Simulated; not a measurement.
B7 at 3 levels of theory: results, times and hardware

B7 has 7 atoms, and is taken here with a charge of −1 and with spin multiplicity 3, which need not be its ground state. A run at the PBE0-D4/def2-TZVPD level (259 basis functions) needed 16 s, on 4 threads of an Arm Neoverse V2. Every run below took under a minute.

Neighbour distances: B–B 1.58 to 1.77 Å. Single points, run with an electronic-structure code. Settings: def2-TZVPD (259 functions); unrestricted; no search from other starts. Hardware for each run: 4 threads of an Arm Neoverse V2.

Method     Energy (hartree)  Wall time  Notes
PBE-D4     −173.51595        5.5 s      started from an earlier run
r²SCAN-D4  −173.67010        22 s       started from an earlier run
PBE0-D4    −173.53340        16 s

No ratio to PBE-D4 is drawn for r²SCAN-D4 or PBE0-D4, because of different settings or a start from an earlier run. The highest filled level lies above zero in at least one run, where the extra charge is then held only by the finite basis.

The PBE0-D4 run was launched with:
    dft run in.yaml --threads 4 --pin off --events-out ev --progress --plain --max-ram 4787MiB

Times are wall-clock times, each measured once on a shared host, where other jobs can slow it. The times of the program are those of a development build of December 2026. Results belong to these settings; their convergence is not shown here.
